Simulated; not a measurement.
# Timings for CuSi2H3Cl: PBE0, CCSD(T) and more

CuSi2H3Cl has 7 atoms, and is taken here with a charge of +1 and with spin multiplicity 1. A run at the CCSD(T)/def2-SVP level (100 basis functions) finished in 9.0 s, on 1 thread of an Intel Xeon 6975P-C (Granite Rapids). Every run below took under a minute.

Neighbour distances: Cu–Si 2.20 Å, Si–Cl 2.23 to 2.38 Å, Si–Si 2.31 Å, Si–H 1.49 to 1.50 Å. Single points, run with an electronic-structure code. Each run used 1 thread of an Intel Xeon 6975P-C (Granite Rapids).

| Method | Basis | Energy (hartree) | Correlation energy (hartree) | HOMO–LUMO gap (eV) | Wall time | Notes |
| --- | --- | --- | --- | --- | --- | --- |
| PBE0 | def2-TZVPD (207 functions) | −2680.67709 | – | 5.43 | 11 s | also forces |
| MP2 | def2-TZVPP (232 functions) | −2679.13512 | −1.26528 | – | 7.2 s | 20 frozen orbitals |
| CCSD(T) | def2-SVP (100 functions) | −2677.99829 | −0.72197 | – | 9.0 s | 20 frozen orbitals |

No ratio to PBE0/def2-TZVPD is drawn for MP2/def2-TZVPP or CCSD(T)/def2-SVP, since the runs differ in settings.

The CCSD(T)/def2-SVP run was launched with `dft run input.yaml --threads 1 --pin off --max-ram 2610MiB --events-out events.jsonl --progress --plain --runs-dir runs`.

Each time is the wall time of a single run on a shared host, where other jobs can slow it. The times of the program are those of a development build of December 2026. Unless noted, its times include a search for a lower state from other starts. The results hold for the settings shown, and need not be converged.
